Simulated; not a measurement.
# Timings for Si2NH3IF: HF and r²SCAN

Si2NH3IF (SMILES F[SiH2]N=[SiH]I) has 8 atoms, and is taken here as neutral and with spin multiplicity 1. A run at the r²SCAN-D4/def2-SVP level (105 basis functions) needed 2.1 s, on 2 threads of an Arm Neoverse V1. Every run below took under ten seconds.

Neighbour distances: Si–I 2.46 Å, Si–F 1.62 Å, Si–N 1.61 to 1.72 Å, Si–H 1.45 Å. Single points, run with an electronic-structure code. Each one ran with 2 threads of an Arm Neoverse V1.

| Method | Basis | Energy (hartree) | Wall time | Notes |
| --- | --- | --- | --- | --- |
| r²SCAN-D4 | def2-SVP (105 functions) | −1032.86670 | 2.1 s | no search from other starts; core potential |
| HF | STO-3G (58 functions) | −7575.43039 | 0.52 s |  |

No cost ratio is given, since the runs differ in settings.

The r²SCAN-D4/def2-SVP run was launched with `dft run input.yaml --threads 2 --pin off --max-ram 4350MiB --events-out events.jsonl --progress --plain --runs-dir runs`.

Each time is the wall time of a single run on a shared host, where other jobs can slow it. The times of the program are those of a development build of December 2026. Unless noted, its times include a search for a lower state from other starts. The results hold for the settings shown, and need not be converged.
